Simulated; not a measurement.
# What r²SCAN and CCSD(T) cost for CH3BF2Se

CH3BF2Se (SMILES FB(F)C[SeH]) has 8 atoms, and is taken here as neutral and with spin multiplicity 1. A run at the CCSD(T)/def2-SVP level (103 basis functions) needed 9.3 s, on 2 threads of an Arm Neoverse V2.

Neighbour distances include: C–Se 1.97 Å, B–F 1.32 Å, B–C 1.56 Å, Se–H 1.47 Å. Single points, run with an electronic-structure code. Hardware for each run: 2 threads of an Arm Neoverse V2.

| Method | Basis | Energy (hartree) | Correlation energy (hartree) | Wall time | Notes |
| --- | --- | --- | --- | --- | --- |
| MP2 | def2-TZVPP (214 functions) | −2664.30590 | −1.03534 | 4.2 s | 13 frozen orbitals |
| CCSD(T) | def2-SVP (103 functions) | −2663.51797 | −0.86874 | 9.3 s | 13 frozen orbitals |

No cost ratio is given, since the runs differ in settings.

Another geometry was used too. Neighbour distances include: C–Se 2.00 Å, B–F 1.31 to 1.32 Å, B–C 1.57 Å, Se–H 1.45 Å. Single point, computed with an electronic-structure code. Settings: def2-SVP (103 functions); no search from other starts. r²SCAN-D4 took 1.8 s on 2 threads of an Arm Neoverse V2. Result: energy −2665.50319 hartree, HOMO–LUMO gap 4.55 eV.

The CCSD(T)/def2-SVP run was launched with `dft run input.yaml --threads 2 --pin off --max-ram 5220MiB --events-out events.jsonl --progress --plain --runs-dir runs`.

Times are wall-clock times, each measured once on a shared host, where other jobs can slow it. The times of the program are those of a development build of December 2026. Unless noted, its times include a search for a lower state from other starts. Results belong to these settings; their convergence is not shown here.
